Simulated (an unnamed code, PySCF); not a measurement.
# How long does CCSD(T) take for C3H7NOS?

C3H7NOS (SMILES CC(S)C(N)=O) has 13 atoms, and is taken here as neutral and with spin multiplicity 1. A run at the CCSD(T)/def2-SVP level (123 basis functions) needed 22 s in the unnamed code, on 2 threads of an Intel Xeon at 2.7 GHz.

Neighbour distances include: C–S 1.84 Å, C–O 1.21 Å, C–N 1.35 Å, C–C 1.52 to 1.53 Å. NMR calculations with field gradients, computed with PySCF 2.14.0 (with in-house routines). Settings: pcSseg-1 (144 functions); density fitting. Each run used 1 thread of an Arm Neoverse V2.
- KT2 (also a triplet excitation): mean C shielding 109.4 ppm, mean H shielding 28.91 ppm, HOMO–LUMO gap 4.68 eV
- PBE0: mean C shielding 107.3 ppm, mean H shielding 28.97 ppm, HOMO–LUMO gap 6.99 eV

Another geometry was used too. Neighbour distances include: C–S 1.85 Å, C–O 1.23 Å, C–N 1.36 Å, C–C 1.53 to 1.55 Å. Single points, computed with the unnamed code. Each run used 2 threads of an Intel Xeon at 2.7 GHz.
- MP2 (def2-TZVPP, 295 functions; 10 frozen orbitals): 13 s; energy −645.77542 hartree, correlation energy −1.12619 hartree
- CCSD(T) (def2-SVP, 123 functions; 10 frozen orbitals): 22 s; energy −645.21032 hartree, correlation energy −0.98395 hartree

No ratio is drawn from the two times, since the runs differ in settings.

Neighbour distances include: C–S 1.84 Å, C–O 1.21 Å, C–N 1.35 Å, C–C 1.52 to 1.53 Å. Single point, computed with the unnamed code. Settings: def2-SVP (123 functions); no search from other starts. r²SCAN-D4 took 2.4 s on 2 threads of an Intel Xeon at 2.7 GHz. Result: energy −646.24838 hartree.

The CCSD(T)/def2-SVP run was launched with `dft run input.yaml --threads 2 --pin off --max-ram 4350MiB --events-out events.jsonl --progress --plain --runs-dir runs`.

Each time is the wall time of a single run on a shared host, where other jobs can slow it. The unnamed code was a development build of December 2026, and later builds may differ in speed. Unless noted, its times include a search for a lower state from other starts. Results belong to these settings; their convergence is not shown here.
